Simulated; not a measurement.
# What PBE and RPA@PBE cost for C30H22O10S5

C30H22O10S5 (SMILES c1sc(-c2sc(-c3sc(-c4sc(-c5scc6c5OCCO6)c5c4OCCO5)c4c3OCCO4)c3c2OCCO3)c2c1OCCO2) has 67 atoms, and is taken here as neutral and with spin multiplicity 1. A run at the RPA@PBE/def2-SVP level (760 basis functions) needed 27 s, on one NVIDIA H100 GPU and 4 threads of an AMD EPYC 7R13 (Zen 3), building on an earlier run.

Neighbour distances: C–S 1.73 to 1.75 Å, C–O 1.36 to 1.43 Å, C–C 1.38 to 1.52 Å, C–H 1.09 to 1.11 Å. Single points, run with an electronic-structure code. Settings: no search from other starts. Hardware for each run: one NVIDIA H100 GPU and 4 threads of an AMD EPYC 7R13 (Zen 3).
- PBE-D4 (def2-TZVP, 1557 functions; density fitting; started from an earlier run): 11 s; energy −3897.38581 hartree, HOMO–LUMO gap 1.76 eV
- r²SCAN-D4 (def2-SVP, 760 functions; density fitting; started from an earlier run): 14 s; energy −3896.39436 hartree, HOMO–LUMO gap 1.91 eV
- HF (STO-3G, 267 functions): 4.9 s; energy −3839.39464 hartree, HOMO–LUMO gap 8.19 eV
- PBE0-D4 (def2-TZVP, 1557 functions; density fitting; started from an earlier run): 20 s; energy −3897.58297 hartree, HOMO–LUMO gap 3.07 eV
- MP2 (def2-SVP, 760 functions; 65 frozen orbitals; started from an earlier run): 38 s; energy −3889.23574 hartree, correlation energy −6.40820 hartree
- RPA@PBE (def2-SVP, 760 functions; 65 frozen orbitals; started from an earlier run): 27 s; energy −3892.18127 hartree, correlation energy −9.74999 hartree

No ratio to PBE-D4/def2-TZVP is drawn for the higher levels, because of different settings or a start from an earlier run.

The RPA@PBE/def2-SVP run was launched with `dft run in.yaml --threads 4 --pin off --events-out ev --progress --plain --max-ram 66560MiB --backend cuda --devices 0, --max-vram 37GiB`.

Times are wall-clock times, each measured once on a host shared with other jobs, which makes it rough. Other jobs may have used the GPU too. The times of the program are those of a development build of December 2026. Results belong to these settings; their convergence is not shown here.
